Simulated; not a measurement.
# CH3BClMg: results and run times by method

CH3BClMg has 7 atoms, and is taken here with a charge of −1 and with spin multiplicity 1. A run at the CCSD(T)/def2-SVPD level (112 basis functions) needed 11 s, on 2 threads of an Arm Neoverse V1. Every run below took under a minute.

Neighbour distances include: Mg–Cl 2.32 Å, Mg–C 2.00 Å, Mg–B 2.36 Å, B–C 1.48 Å. Single points, run with an electronic-structure code. Hardware for each run: 2 threads of an Arm Neoverse V1.

| Method | Basis | Energy (hartree) | Correlation energy (hartree) | HOMO–LUMO gap (eV) | Wall time | Notes |
| --- | --- | --- | --- | --- | --- | --- |
| PBE0 | def2-TZVPD (182 functions) | −724.81768 | – | 4.11 | 5.1 s | also forces |
| MP2 | def2-TZVPPD (211 functions) | −724.19495 | −0.69129 | – | 3.6 s | 8 frozen orbitals |
| CCSD(T) | def2-SVPD (112 functions) | −723.71550 | −0.50071 | – | 11 s | 8 frozen orbitals |

No ratio to PBE0/def2-TZVPD is drawn for MP2/def2-TZVPPD or CCSD(T)/def2-SVPD, since the runs differ in settings.

The CCSD(T)/def2-SVPD run was launched with `dft run input.yaml --threads 2 --pin off --max-ram 4350MiB --events-out events.jsonl --progress --plain --runs-dir runs`.

Each time is the wall time of a single run on a host shared with other jobs, which makes it rough. The program was a development build of December 2026, and later builds may differ in speed. Unless noted, its times include a search for a lower state from other starts. Results belong to these settings; their convergence is not shown here.
